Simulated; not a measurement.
# C6H9 at 7 levels of theory: results, times and hardware

C6H9 (SMILES [CH2]C(=C)[C+]([CH2-])C) has 15 atoms, and is taken here as neutral and with spin multiplicity 2. A run at the B2PLYP/def2-TZVPPD level finished in 56 s, on 8 threads of an AMD EPYC (Zen 3). Every run below took under a minute.

Neighbour distances: C–C 1.33 to 1.50 Å, C–H 1.08 to 1.09 Å. Single points, computed with an electronic-structure code. Settings: def2-TZVPPD; unrestricted. Each run used 8 threads of an AMD EPYC (Zen 3).

| Method | Energy (hartree) | Wall time | Notes |
| --- | --- | --- | --- |
| LDA | −231.84209 | 16 s |  |
| PBE-D4 | −233.74306 | 14 s |  |
| r²SCAN-D4 | −233.91827 | 21 s |  |
| B3LYP-D4 | −234.08965 | 22 s |  |
| PBE0-D4 | −233.77546 | 29 s |  |
| ωB97M-V | −233.93411 | 53 s |  |
| B2PLYP | −233.83569 | 56 s | 6 frozen orbitals |

No ratio to PBE-D4 is drawn for the higher levels, because of searches for a lower state.

The B2PLYP run was launched with `dft run input.yaml --threads 8 --pin off --max-ram 22528MiB --backend cpu --events-out ev --progress --plain --runs-dir out`.

Each time is the wall time of a single run on a shared host, where other jobs can slow it. The times of the program are those of a development build of December 2026. Unless noted, its times include a search for a lower state from other starts. The results hold for the settings shown, and need not be converged.
